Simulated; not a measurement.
# Timings for C2H6AlClO: PBE, CCSD(T) and more

C2H6AlClO has 11 atoms, and is taken here as neutral and with spin multiplicity 1. A run at the CCSD(T)/def2-TZVPP level (261 basis functions) took 2.5 min, on 4 threads of an Arm Neoverse V1.

Neighbour distances include: Al–Cl 2.55 Å, C–Cl 1.85 Å, Al–O 1.69 Å, Al–C 1.96 Å. Single points, run with an electronic-structure code. Each run used 4 threads of an Arm Neoverse V1.

| Method | Basis | Energy (hartree) | Correlation energy (hartree) | HOMO–LUMO gap (eV) | Dipole (D) | Wall time | Notes |
| --- | --- | --- | --- | --- | --- | --- | --- |
| PBE-D4 | def2-TZVPP (261 functions) | −857.28707 | – | 4.87 | 2.01 | 2.6 s | also forces |
| r²SCAN-D4 | def2-TZVPP (261 functions) | −857.65746 | – | 5.49 | 2.10 | 5.0 s | also forces |
| PBE0-D4 | def2-TZVPP (261 functions) | −857.35930 | – | 7.22 | – | 3.2 s |  |
| ωB97M-V | def2-TZVPP (261 functions) | −857.69200 | – | 11.16 | 2.11 | 12 s | also forces |
| ωB97X-V | def2-TZVPP (261 functions) | −857.64376 | – | 11.60 | – | 8.0 s |  |
| B2PLYP | def2-TZVPP (261 functions) | −857.42940 | – | – | – | 5.5 s | 13 frozen orbitals |
| MP2 | def2-QZVPP (491 functions) | −856.58146 | −0.92017 | – | – | 22 s | 13 frozen orbitals |
| CCSD(T) | def2-TZVPP (261 functions) | −856.57150 | −0.93783 | – | – | 2.5 min | 13 frozen orbitals |

On like hardware and at like settings, r²SCAN-D4/def2-TZVPP took about 1.9 times as long as PBE-D4/def2-TZVPP, and ωB97M-V/def2-TZVPP about 4.4 times. No ratio to PBE-D4/def2-TZVPP is drawn for the other higher levels, since the runs differ in settings.

The CCSD(T)/def2-TZVPP run was launched with `dft run in.yaml --threads 4 --pin off --events-out ev --progress --plain --max-ram 10444MiB`.

Times are wall-clock times, each measured once on a shared host, where other jobs can slow it. The times of the program are those of a development build of December 2026. Unless noted, its times include a search for a lower state from other starts. Results belong to these settings; their convergence is not shown here.
